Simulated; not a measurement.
# The cost of calculations on TiH4

TiH4 has 5 atoms, and is taken here as neutral and with spin multiplicity 5, which need not be its ground state. A run at the RPA@PBE/def2-TZVPP level (120 basis functions) took 12 s, on one NVIDIA H100 GPU and 2 threads of an AMD EPYC 7R13 (Zen 3). Every run below took under a minute.

Neighbour distances: Ti–H 1.98 Å. Single points, run with an electronic-structure code. Settings: def2-TZVPP (120 functions); unrestricted.

| Method | Energy (hartree) | Correlation energy (hartree) | Wall time | Hardware | Notes |
| --- | --- | --- | --- | --- | --- |
| BLYP | −851.71919 | – | 19 s | 1 × NVIDIA H100 + 2 threads, AMD EPYC 7R13 (Zen 3) |  |
| PBE | −851.47018 | – | 25 s | 1 × NVIDIA H100 + 2 threads, AMD EPYC 7R13 (Zen 3) |  |
| r²SCAN | −851.67560 | – | 23 s | 1 × NVIDIA H100 + 2 threads, AMD EPYC 7R13 (Zen 3) | also forces |
| HF | −850.60718 | – | 34 s | 1 thread, AMD EPYC 7R13 (Zen 3) |  |
| B3LYP | −851.72799 | – | 9.0 s | 1 × NVIDIA H100 + 2 threads, AMD EPYC 7R13 (Zen 3) |  |
| PBE0 | −851.49474 | – | 9.5 s | 1 × NVIDIA H100 + 2 threads, AMD EPYC 7R13 (Zen 3) | also forces |
| ωB97M-V | −851.61077 | – | 20 s | 1 × NVIDIA H100 + 2 threads, AMD EPYC 7R13 (Zen 3) | also forces |
| B2PLYP | −851.42901 | – | 22 s | 1 × NVIDIA H100 + 2 threads, AMD EPYC 7R13 (Zen 3) | 9 frozen orbitals |
| RPA@PBE | −850.89936 | −0.32301 | 12 s | 1 × NVIDIA H100 + 2 threads, AMD EPYC 7R13 (Zen 3) | 9 frozen orbitals |

No ratio to PBE is drawn for the higher levels, because of different settings or searches for a lower state.

The RPA@PBE run was launched with `dft run in.yaml --threads 2 --pin off --events-out ev --progress --plain --max-ram 24576MiB --backend cuda --devices 0, --max-vram 18GiB`.

Each time is the wall time of a single run on a host shared with other jobs, which makes it rough. Other jobs may have used the GPU too. The program was a development build of December 2026, and later builds may differ in speed. Unless noted, its times include a search for a lower state from other starts. Results belong to these settings; their convergence is not shown here.
